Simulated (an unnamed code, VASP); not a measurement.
# Timings for LuHO2: r²SCAN

The system is a crystal of composition LuHO2. A relaxation of cell and atoms at the r²SCAN+rVV10 level (4 atoms, 8×8×8 k mesh) finished in 32 s in the unnamed code, on 2 threads of an Arm Neoverse V2.

Starting cell: 4 atoms, space group R-3m, edges of 3.951 Å, angles of 53.1°, 9.14 Å³ per atom. Relaxation of cell and atoms, computed with the unnamed code. Settings: plane waves to 500 eV with PAW; an 8×8×8 k mesh; no spin polarisation. r²SCAN+rVV10 took 32 s on 2 threads of an Arm Neoverse V2. Result: relaxed volume 9.19 Å³/atom, no gap.

The cell is the same as at the start above. Single point with forces and stress, computed with VASP 6.6.1. Settings: plane waves to 600 eV with PAW (H, Lu, O); an 8×8×8 k mesh; no spin polarisation; PBEsol. Result: no gap, pressure 1.0 GPa, largest force 0.041 eV/Å.

The r²SCAN+rVV10 run was launched with `dft run input.yaml --threads 2 --pin off --max-ram 2211MiB --backend cpu --events-out ev --progress --plain --runs-dir out`.

Each time is the wall time of a single run on a host shared with other jobs, which makes it rough. The times of the unnamed code are those of a development build of December 2026. The results hold for the settings shown, and need not be converged.
